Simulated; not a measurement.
# How long does CCSDTQ take for RuSi?

RuSi has 2 atoms, and is taken here as neutral and with spin multiplicity 1. A run at the CCSDTQ/def2-SVP level (49 basis functions) needed 51 s, on one NVIDIA H100 GPU and 2 threads of an AMD EPYC 7R13 (Zen 3). Every run below took under five minutes.

Neighbour distances: Ru–Si 2.03 Å. Single points, computed with an electronic-structure code. Settings: core potential.

| Method | Basis | Energy (hartree) | Correlation energy (hartree) | Wall time | Hardware | Notes |
| --- | --- | --- | --- | --- | --- | --- |
| PBE | def2-TZVPP (98 functions) | −384.19728 | – | 18 s | 1 thread, AMD EPYC 7R13 (Zen 3) | unrestricted |
| r²SCAN | def2-TZVPP (98 functions) | −384.31502 | – | 61 s | 1 thread, AMD EPYC 7R13 (Zen 3) | unrestricted |
| HF | def2-TZVPP (98 functions) | −382.97718 | – | 28 s | 1 thread, AMD EPYC 7R13 (Zen 3) | unrestricted |
| B3LYP | def2-TZVPP (98 functions) | −384.35512 | – | 23 s | 1 thread, AMD EPYC 7R13 (Zen 3) | unrestricted |
| PBE0 | def2-TZVPP (98 functions) | −384.16225 | – | 29 s | 1 thread, AMD EPYC 7R13 (Zen 3) | unrestricted |
| ωB97M-V | def2-TZVPP (98 functions) | −384.18549 | – | 2.1 min | 1 thread, AMD EPYC 7R13 (Zen 3) | unrestricted |
| B2PLYP | def2-TZVPP (98 functions) | −383.99694 | – | 49 s | 1 thread, AMD EPYC 7R13 (Zen 3) | 9 frozen orbitals; unrestricted |
| RPA@PBE | def2-TZVPP (98 functions) | −383.51613 | −0.63861 | 19 s | 1 thread, AMD EPYC 7R13 (Zen 3) | 9 frozen orbitals; unrestricted |
| CCSDT(Q) | def2-TZVPP (98 functions) | −383.35630 | −0.48538 | 58 s | 1 × NVIDIA H100 + 2 threads, AMD EPYC 7R13 (Zen 3) | 9 frozen orbitals |
| CCSDTQ | def2-SVP (49 functions) | −383.13316 | −0.39026 | 51 s | 1 × NVIDIA H100 + 2 threads, AMD EPYC 7R13 (Zen 3) | 9 frozen orbitals |

No ratio to PBE/def2-TZVPP is drawn for the higher levels, because of different hardware or settings or searches for a lower state. ⟨S²⟩ of the unrestricted determinant reaches 2.34, against 0.00 for a pure spin state.

The CCSDTQ/def2-SVP run was launched with `dft run in.yaml --threads 2 --pin off --events-out ev --progress --plain --max-ram 23808MiB --backend cuda --devices 0, --max-vram 18GiB`.

Each time is the wall time of a single run on a shared host, where other jobs can slow it. Other jobs may have used the GPU too. The program was a development build of December 2026, and later builds may differ in speed. Unless noted, its times include a search for a lower state from other starts. The results hold for the settings shown, and need not be converged.
